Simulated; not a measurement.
# CH6OSi at 6 levels of theory: results, times and hardware

CH6OSi has 9 atoms, and is taken here with a charge of −1 and with spin multiplicity 2. A run at the CCSD(T)/def2-SVPD level (115 basis functions) took 4.3 min, on 1 thread of an Arm Neoverse V1. Every run below took under five minutes.

Neighbour distances: Si–O 1.64 Å, C–O 1.41 Å, Si–H 1.48 to 1.49 Å, C–H 1.09 to 1.10 Å. Single points, run with an electronic-structure code. Settings: unrestricted. Hardware for each run: 1 thread of an Arm Neoverse V1.

| Method | Basis | Energy (hartree) | Correlation energy (hartree) | Wall time | Notes |
| --- | --- | --- | --- | --- | --- |
| PBE | def2-SVPD (115 functions) | −405.91885 | – | 34 s |  |
| revPBE | def2-SVPD (115 functions) | −406.11267 | – | 41 s |  |
| HF | def2-SVPD (115 functions) | −404.91541 | – | 23 s |  |
| B3LYP | 6-31G* (61 functions) | −406.35426 | – | 11 s |  |
| MP2 | def2-SVPD (115 functions) | −405.38340 | −0.46798 | 19 s | 7 frozen orbitals |
| CCSD(T) | def2-SVPD (115 functions) | −405.44506 | −0.52964 | 4.3 min | 7 frozen orbitals |

No ratio to PBE/def2-SVPD is drawn for B3LYP/6-31G*, MP2/def2-SVPD or CCSD(T)/def2-SVPD, because of different settings or searches for a lower state. The highest filled level lies above zero in at least one run, where the extra charge is then held only by the finite basis. MP2/def2-SVPD gives 88 % of the correlation energy of CCSD(T)/def2-SVPD. The T1 diagnostic reaches 0.093, so coupled cluster is less dependable here than usual.

The CCSD(T)/def2-SVPD run was launched with `dft run molecule.yaml --threads 1 --pin off --max-ram 2610MiB --events-out events.jsonl --progress --plain --runs-dir runs`.

Each time is the wall time of a single run on a host shared with other jobs, which makes it rough. The program was a development build of December 2026, and later builds may differ in speed. Unless noted, its times include a search for a lower state from other starts. Results belong to these settings; their convergence is not shown here.
